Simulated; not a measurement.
# The cost of calculations on CHNaOSn

CHNaOSn (SMILES O=[C]1[Na-][SnH+]1) has 5 atoms, and is taken here as neutral and with spin multiplicity 1. A run at the r²SCAN-D4/def2-SVP level (74 basis functions) needed 3.3 s, on 1 thread of an Intel Xeon at 2.5 GHz (Skylake/Cascade Lake). Every run below took under ten seconds.

Neighbour distances include: Na–Sn 2.92 Å, Sn–C 2.08 Å, Na–C 2.92 Å, C–O 1.17 Å. Single points, run with an electronic-structure code. Each run used 1 thread of an Intel Xeon at 2.5 GHz (Skylake/Cascade Lake).

| Method | Basis | Energy (hartree) | Wall time | Notes |
| --- | --- | --- | --- | --- |
| r²SCAN-D4 | def2-SVP (74 functions) | −490.35190 | 3.3 s | no search from other starts; core potential |
| HF | STO-3G (47 functions) | −6234.87361 | 1.8 s |  |

No cost ratio is given, since the runs differ in settings.

The r²SCAN-D4/def2-SVP run was launched with `dft run input.yaml --threads 1 --pin off --max-ram 2610MiB --events-out events.jsonl --progress --plain --runs-dir runs`.

Times are wall-clock times, each measured once on a host shared with other jobs, which makes it rough. The program was a development build of December 2026, and later builds may differ in speed. Unless noted, its times include a search for a lower state from other starts. Results belong to these settings; their convergence is not shown here.
